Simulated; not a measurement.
C3HClFN2: results and run times by method

C3HClFN2 (SMILES Fc1ncc(Cl)[n-]1) has 8 atoms, and is taken here with a charge of −1 and with spin multiplicity 1. A run at the CCSD(T)/def2-SVPD level (158 basis functions) needed 29 s, on 4 threads of an Arm Neoverse V2. Every run below took under a minute.

Neighbour distances include: C–Cl 1.77 Å, C–F 1.36 Å, C–N 1.32 to 1.38 Å, C–C 1.39 Å. Single points, run with an electronic-structure code. Hardware for each run: 4 threads of an Arm Neoverse V2.

Method   Basis                        Energy (hartree)  Correlation energy (hartree)  Wall time  Notes
MP2      def2-TZVPPD (293 functions)  −783.49432        −1.31976                      5.1 s      11 frozen orbitals
CCSD(T)  def2-SVPD (158 functions)    −782.81027        −1.14945                      29 s       11 frozen orbitals

No cost ratio is given, since the runs differ in settings.

Another geometry was used too. Neighbour distances include: C–Cl 1.72 Å, C–F 1.35 Å, C–N 1.32 to 1.36 Å, C–C 1.37 Å. Single point, run with an electronic-structure code. Settings: def2-SVPD (158 functions); no search from other starts. r²SCAN-D4 took 1.8 s on 4 threads of an Arm Neoverse V2. Result: energy −783.96227 hartree.

The CCSD(T)/def2-SVPD run was launched with:
    dft run input.yaml --threads 4 --pin off --max-ram 7830MiB --events-out events.jsonl --progress --plain --runs-dir runs

Times are wall-clock times, each measured once on a shared host, where other jobs can slow it. The program was a development build of December 2026, and later builds may differ in speed. Unless noted, its times include a search for a lower state from other starts. The results hold for the settings shown, and need not be converged.
